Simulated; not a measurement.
# Sn2Ge5: results and run times by method

Sn2Ge5 has 7 atoms, and is taken here with a charge of +1 and with spin multiplicity 2. A run at the MP2/def2-SVP level (212 basis functions) needed 65 s, on 4 threads of an Intel Xeon at 2.7 GHz, building on an earlier run. Every run below took under five minutes.

Neighbour distances: Sn–Sn 3.05 Å, Sn–Ge 2.78 to 2.96 Å, Ge–Ge 2.53 to 2.91 Å. Single points, run with an electronic-structure code. Settings: def2-SVP (212 functions); unrestricted; no search from other starts; core potential; started from an earlier run. Each run used 4 threads of an Intel Xeon at 2.7 GHz.

| Method | Energy (hartree) | Correlation energy (hartree) | Wall time | Notes |
| --- | --- | --- | --- | --- |
| PBE-D4 | −10810.73637 | – | 9.5 s |  |
| r²SCAN-D4 | −10812.39316 | – | 28 s | also forces |
| HF | −10802.07328 | – | 61 s |  |
| LC-ωPBE | −10810.80372 | – | 59 s |  |
| PBE0-D4 | −10810.97969 | – | 26 s |  |
| MP2 | −10803.39554 | −1.32226 | 65 s | 53 frozen orbitals |

No ratio to PBE-D4 is drawn for the higher levels, because of different settings or a start from an earlier run. ⟨S²⟩ of the unrestricted determinant reaches 0.98, against 0.75 for a pure spin state.

The MP2 run was launched with `dft run in.yaml --threads 4 --pin off --events-out ev --progress --plain --max-ram 6963MiB`.

Times are wall-clock times, each measured once on a shared host, where other jobs can slow it. The times of the program are those of a development build of December 2026. The results hold for the settings shown, and need not be converged.
